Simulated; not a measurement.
# PSe2: results and run times by method

PSe2 has 3 atoms, and is taken here as neutral and with spin multiplicity 2. A run at the CCSD(T)/def2-TZVPP level (138 basis functions) needed 26 s, on 4 threads of an Arm Neoverse V2, building on an earlier run. Every run below took under a minute.

Neighbour distances: Se–Se 2.27 Å, P–Se 2.14 Å. Single points, computed with an electronic-structure code. Settings: unrestricted; no search from other starts; started from an earlier run. Each one ran with 4 threads of an Arm Neoverse V2.

| Method | Basis | Energy (hartree) | Correlation energy (hartree) | Dipole (D) | Wall time | Notes |
| --- | --- | --- | --- | --- | --- | --- |
| PBE-D4 | def2-TZVP (133 functions) | −5143.58415 | – | 1.57 | 2.2 s | also forces |
| revPBE-D4 | def2-TZVP (133 functions) | −5144.00300 | – | – | 2.2 s |  |
| r²SCAN-D4 | def2-TZVP (133 functions) | −5144.39939 | – | – | 6.0 s |  |
| PBE0-D4 | def2-TZVP (133 functions) | −5143.75030 | – | – | 3.4 s |  |
| ωB97M-V | def2-TZVP (133 functions) | −5144.14575 | – | – | 15 s |  |
| CCSD(T) | def2-TZVPP (138 functions) | −5141.10482 | −0.67168 | – | 26 s | 23 frozen orbitals |

No ratio to PBE-D4/def2-TZVP is drawn for the higher levels, since the runs differ in settings. ⟨S²⟩ of the unrestricted determinant reaches 1.72, against 0.75 for a pure spin state.

The CCSD(T)/def2-TZVPP run was launched with `dft run in.yaml --threads 4 --pin off --events-out ev --progress --plain --max-ram 3916MiB`.

Times are wall-clock times, each measured once on a host shared with other jobs, which makes it rough. The times of the program are those of a development build of December 2026. The results hold for the settings shown, and need not be converged.
